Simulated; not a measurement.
# CHAlClSi: results and run times by method

CHAlClSi (SMILES Cl[Si]1=[CH][Al]1) has 5 atoms, and is taken here as neutral and with spin multiplicity 2. A run at the CCSD(T)/def2-SVP level (73 basis functions) finished in 17 s, on 1 thread of an Arm Neoverse N1. Every run below took under a minute.

Neighbour distances include: Si–Cl 2.07 Å, Al–Si 2.34 Å, Si–C 1.76 Å, Al–C 1.92 Å. Single points, computed with an electronic-structure code. Settings: unrestricted. Each run used 1 thread of an Arm Neoverse N1.
- MP2 (def2-TZVPP, 171 functions; 16 frozen orbitals): 38 s; energy −1029.30302 hartree, correlation energy −0.50934 hartree
- CCSD(T) (def2-SVP, 73 functions; 16 frozen orbitals): 17 s; energy −1028.84839 hartree, correlation energy −0.44613 hartree

No ratio is drawn from the two times, since the runs differ in settings.

Another geometry was used too. Neighbour distances include: Si–Cl 2.09 Å, Al–Si 2.47 Å, Si–C 1.82 Å, Al–C 1.95 Å. Single point, computed with an electronic-structure code. Settings: def2-SVP (73 functions); unrestricted; no search from other starts. r²SCAN-D4 took 8.4 s on 1 thread of an Arm Neoverse N1. Result: energy −1030.33605 hartree.

The CCSD(T)/def2-SVP run was launched with `dft run input.yaml --threads 1 --pin off --max-ram 2610MiB --events-out events.jsonl --progress --plain --runs-dir runs`.

Times are wall-clock times, each measured once on a shared host, where other jobs can slow it. The times of the program are those of a development build of December 2026. Unless noted, its times include a search for a lower state from other starts. The results hold for the settings shown, and need not be converged.
